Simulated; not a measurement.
CH6FSi2 at 2 levels of theory: results, times and hardware

CH6FSi2 (SMILES [CH2-][SiH](F)[SiH3]) has 10 atoms, and is taken here with a charge of −1 and with spin multiplicity 1. A run at the r²SCAN-D4/def2-SVPD level (139 basis functions) finished in 2.6 s, on 2 threads of an Arm Neoverse V2.

Neighbour distances include: Si–Si 2.33 Å, Si–F 1.67 Å, Si–C 1.80 Å, Si–H 1.49 to 1.50 Å. Single points, run with an electronic-structure code. Hardware for each run: 2 threads of an Arm Neoverse V2.

Method     Basis                      Energy (hartree)  Wall time  Notes
r²SCAN-D4  def2-SVPD (139 functions)  −720.18392        2.6 s      no search from other starts
HF         STO-3G (34 functions)      −709.92184        0.12 s

No ratio is drawn from the two times, since the runs differ in settings.

The r²SCAN-D4/def2-SVPD run was launched with:
    dft run input.yaml --threads 2 --pin off --max-ram 4350MiB --events-out events.jsonl --progress --plain --runs-dir runs

Times are wall-clock times, each measured once on a host shared with other jobs, which makes it rough. The program was a development build of December 2026, and later builds may differ in speed. Unless noted, its times include a search for a lower state from other starts. The results hold for the settings shown, and need not be converged.
